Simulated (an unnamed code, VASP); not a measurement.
# Al2Se3: results and run times by method

The system is a crystal of composition Al2Se3 with a charge of +1 per cell. A run at the PBE0 level (10 atoms, 2×2×2 k mesh) took 4.9 min in VASP, with 1 MPI rank on an Intel Xeon Platinum 8488C (Sapphire Rapids).

Cell: 10 atoms, space group Cc, edges of 6.722, 6.732 and 7.312 Å, angles of 63.4°, 90° and 120°, 24.55 Å³ per atom. Single point with forces, stress and fields on a grid, computed with VASP 6.6.1. Settings: plane waves to 400 eV with PAW (Al, Se); a 2×2×2 k mesh; no spin polarisation. PBE0 (PRECFOCK = Fast) took 4.9 min with 1 MPI rank on an Intel Xeon Platinum 8488C (Sapphire Rapids). Result: no gap, largest force 0.929 eV/Å.

The forces show that the atoms are well away from equilibrium. The time of PBE0 includes a first step with PBE, which took 32 s. A busy host probably lengthened the run of PBE0.

The cell is the same as above. Single point with forces and stress, computed with the unnamed code. Settings: plane waves to 420 eV with PAW; a 4×4×3 k mesh; no spin polarisation. PBE result: no gap, largest force 0.969 eV/Å.

The forces show that the atoms are well away from equilibrium.

Each step of the PBE0 run was launched with `mpirun -np 1 vasp_std > vasp.out`.

Times are wall-clock times, each measured once on a host shared with other jobs, which makes it rough. The unnamed code was a development build of December 2026. The 2×2×2 mesh is coarse, and a denser one would cost more. The results hold for the settings shown, and need not be converged.
